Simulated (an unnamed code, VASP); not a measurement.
# What PBE and r²SCAN cost for Li3B2

The system is a crystal of composition Li3B2. A run at the r²SCAN level (5 atoms, 10×10×10 shifted k mesh) took 3.5 min in VASP, with 1 MPI rank on an AMD EPYC (Zen 5).

Starting cell: 5 atoms, space group Pm-3m, edges of 3.540 Å, angles of 90°, 8.87 Å³ per atom. Relaxation of cell and atoms, run with the unnamed code. Settings: plane waves to 420 eV with PAW; a 6×6×6 k mesh; no spin polarisation; PBE. Result: relaxed volume 13.74 Å³/atom, no gap.

Another cell: 5 atoms, space group Pm-3m, edges of 4.106 Å, angles of 90°, 13.84 Å³ per atom. Single point, computed with VASP 6.6.1. Settings: plane waves to 830 eV with PAW (B, Li_sv); a 10×10×10 shifted k mesh; no spin polarisation. r²SCAN took 3.5 min with 1 MPI rank on an AMD EPYC (Zen 5). Result: no gap, pressure −0.1 GPa.

The time of r²SCAN includes a first step with PBE, which took 43 s.

Each step of the r²SCAN run was launched with `mpirun -np 1 vasp_std > vasp.out`.

Times are wall-clock times, each measured once on a host shared with other jobs, which makes it rough. The unnamed code was a development build of December 2026. The results hold for the settings shown, and need not be converged.
